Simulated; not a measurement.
Li8: results and run times by method

Li8 has 8 atoms, and is taken here as neutral and with spin multiplicity 3, which need not be its ground state. A run at the PBE0/def2-TZVP level (112 basis functions) took 12 s, on 4 threads of an Arm Neoverse N1. Every run below took under a minute.

Neighbour distances: Li–Li 2.45 to 3.05 Å. Single points, computed with an electronic-structure code. Settings: def2-TZVP (112 functions); unrestricted; no search from other starts. Each one ran with 4 threads of an Arm Neoverse N1.

Method  Energy (hartree)  Wall time  Notes
PBE     −59.92885         9.0 s      started from an earlier run
r²SCAN  −60.06391         17 s       started from an earlier run
PBE0    −59.96022         12 s

No ratio to PBE is drawn for r²SCAN or PBE0, because of different settings or a start from an earlier run. ⟨S²⟩ of the unrestricted determinant reaches 2.16, against 2.00 for a pure spin state.

The PBE0 run was launched with:
    dft run in.yaml --threads 4 --pin off --events-out ev --progress --plain --max-ram 3916MiB

Each time is the wall time of a single run on a shared host, where other jobs can slow it. The program was a development build of December 2026, and later builds may differ in speed. Results belong to these settings; their convergence is not shown here.
